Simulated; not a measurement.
# What PBE and r²SCAN cost for LuSi2N

The system is a crystal of composition LuSi2N. A run at the r²SCAN level (8 atoms, 8×8×6 k mesh) needed 51 s, on 1 thread of an Intel Xeon 6975P-C (Granite Rapids).

Cell: 8 atoms, space group Cmc2_1, edges of 6.764, 6.764 and 5.559 Å, angles of 90°, 90° and 148°, 16.83 Å³ per atom. Single points with forces and stress, computed with an electronic-structure code. Settings: an 8×8×6 k mesh; no spin polarisation. Each run used 1 thread of an Intel Xeon 6975P-C (Granite Rapids).
- PBE (plane waves to 420 eV with PAW; also bands on a path, DOS, Bader charges, populations and fields on a grid): 3.4 min; no gap, pressure 0.0 GPa, largest force 0.003 eV/Å
- r²SCAN (plane waves to 500 eV with PAW): 51 s; no gap, pressure −1.9 GPa, largest force 0.177 eV/Å

No ratio is drawn from the two times, since the runs differ in settings.

The r²SCAN run was launched with `dft run input.yaml --threads 1 --pin off --max-ram 2560MiB --backend cpu --events-out ev --progress --plain --runs-dir out`.

Times are wall-clock times, each measured once on a shared host, where other jobs can slow it. The times of the program are those of a development build of December 2026. Results belong to these settings; their convergence is not shown here.
